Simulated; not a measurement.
# The cost of calculations on Gd2Ni2Al

The system is a crystal of composition Gd2Ni2Al. A relaxation of cell and atoms at the r²SCAN level (5 atoms, 10×10×10 k mesh) finished in 7.5 min, on 8 threads of an Arm Neoverse V1.

Starting cell: 5 atoms, space group Immm, edges of 5.480 Å, angles of 135.1°, 119.9° and 78°, 19.55 Å³ per atom. Relaxations of cell and atoms, run with an electronic-structure code. Further output: populations. Settings: a 10×10×10 k mesh; spin-polarised.

| Method | Basis | Relaxed volume (Å³/atom) | Gap (eV) | Net moment (μB) | Wall time | Hardware | Notes |
| --- | --- | --- | --- | --- | --- | --- | --- |
| PBE | PAW, 420 eV | 19.24 | none | 14.17 | 2.8 min | 8 threads, AMD EPYC 7R43 (Zen 3) |  |
| PBEsol | PAW, 420 eV | 18.33 | none | 14.17 | 97 s | 8 threads, AMD EPYC 7R43 (Zen 3) |  |
| r²SCAN | PAW, 500 eV | 19.04 | none | 15.02 | 7.5 min | 8 threads, Arm Neoverse V1 | also fields on a grid |

No ratio to PBE is drawn for r²SCAN, since the runs differ in hardware and settings.

The r²SCAN run was launched with `dft run input.yaml --threads 8 --pin off --max-ram 14336MiB --backend cpu --events-out ev --progress --plain --runs-dir out`.

Times are wall-clock times, each measured once on a shared host, where other jobs can slow it. The times of the program are those of a development build of December 2026. Some runs may not have reached the lowest state. Results belong to these settings; their convergence is not shown here.
